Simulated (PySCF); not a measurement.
# Timings for C8H3F4N: BHandHLYP and PBE0

C8H3F4N (SMILES N#Cc1cc(C(F)(F)F)ccc1F) has 16 atoms, and is taken here as neutral and with spin multiplicity 1. An NMR calculation at the PBE0/6-31G* level (188 basis functions) took 36 s in PySCF, on 1 thread of an Arm Neoverse V1.

Neighbour distances: C–F 1.34 to 1.35 Å, C–N 1.14 Å, C–C 1.38 to 1.51 Å, C–H 1.08 Å. NMR calculation, run with PySCF 2.14.0 (with in-house routines). Settings: 6-31G* (188 functions); density fitting. PBE0 took 36 s on 1 thread of an Arm Neoverse V1. Result: mean C shielding 73.2 ppm, mean H shielding 24.68 ppm, HOMO–LUMO gap 6.19 eV.

The geometry is the same as above. Single point, computed with PySCF 2.14.0 (with in-house routines). Settings: def2-SVP (197 functions); density fitting. BHandHLYP took 19 s on 1 thread of an Arm Neoverse V1. Result: energy −759.83481 hartree, HOMO–LUMO gap 8.09 eV, dipole 3.77 D.

Each time is the wall time of a single run on a shared host, where other jobs can slow it. The results hold for the settings shown, and need not be converged.
